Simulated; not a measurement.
# V3Fe at 2 levels of theory: results, times and hardware

The system is a crystal of composition V3Fe. A relaxation of cell and atoms at the r²SCAN level (8 atoms, 8×8×8 k mesh) took 8.9 min, on 1 thread of an Arm Neoverse V1.

Starting cell: 8 atoms, space group Pm-3n, edges of 4.619 Å, angles of 90°, 12.32 Å³ per atom. Relaxations of cell and atoms, run with an electronic-structure code. Settings: an 8×8×8 k mesh. Each run used 1 thread of an Arm Neoverse V1.
- PBE (plane waves to 420 eV with PAW; no spin polarisation): 64 s; relaxed volume 12.53 Å³/atom, no gap
- r²SCAN (plane waves to 500 eV with PAW; spin-polarised; also populations): 8.9 min; relaxed volume 12.44 Å³/atom, no gap, net moment 0.53 μB

No cost ratio is given, since the runs differ in settings.

The r²SCAN run was launched with `dft run input.yaml --threads 1 --pin off --max-ram 3072MiB --backend cpu --events-out ev --progress --plain --runs-dir out`.

Each time is the wall time of a single run on a host shared with other jobs, which makes it rough. The times of the program are those of a development build of December 2026. With spin, its times can include a search for a lower state. Some runs may not have reached the lowest state. The results hold for the settings shown, and need not be converged.
